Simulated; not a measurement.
# Timings for C4H8B2F2: r²SCAN, CCSD(T) and more

C4H8B2F2 (SMILES FB(F)C1BCCC1) has 16 atoms, and is taken here as neutral and with spin multiplicity 1. A run at the CCSD(T)/def2-SVP level (152 basis functions) took 52 s, on 4 threads of an Arm Neoverse V1. Every run below took under a minute.

Neighbour distances include: B–F 1.33 Å, C–C 1.54 to 1.55 Å, B–C 1.56 to 1.58 Å, C–H 1.10 to 1.11 Å. Single points, computed with an electronic-structure code. Each one ran with 4 threads of an Arm Neoverse V1.

| Method | Basis | Energy (hartree) | Correlation energy (hartree) | HOMO–LUMO gap (eV) | Dipole (D) | Wall time | Notes |
| --- | --- | --- | --- | --- | --- | --- | --- |
| PBE0 | def2-SVPD (230 functions) | −406.02908 | – | 7.36 | 2.07 | 7.2 s | also forces |
| MP2 | def2-TZVPP (360 functions) | −406.03975 | −1.36303 | – | – | 11 s | 8 frozen orbitals |
| CCSD(T) | def2-SVP (152 functions) | −405.38492 | −1.17796 | – | – | 52 s | 8 frozen orbitals |

No ratio to PBE0/def2-SVPD is drawn for MP2/def2-TZVPP or CCSD(T)/def2-SVP, since the runs differ in settings.

Another geometry was used too. Neighbour distances include: B–F 1.32 Å, C–C 1.53 to 1.55 Å, B–C 1.57 to 1.59 Å, C–H 1.09 Å. Single point, run with an electronic-structure code. Settings: def2-SVP (152 functions); no search from other starts. r²SCAN-D4 took 2.3 s on 4 threads of an Arm Neoverse V1. Result: energy −406.23817 hartree.

The CCSD(T)/def2-SVP run was launched with `dft run input.yaml --threads 4 --pin off --max-ram 7830MiB --events-out events.jsonl --progress --plain --runs-dir runs`.

Times are wall-clock times, each measured once on a host shared with other jobs, which makes it rough. The times of the program are those of a development build of December 2026. Unless noted, its times include a search for a lower state from other starts. The results hold for the settings shown, and need not be converged.
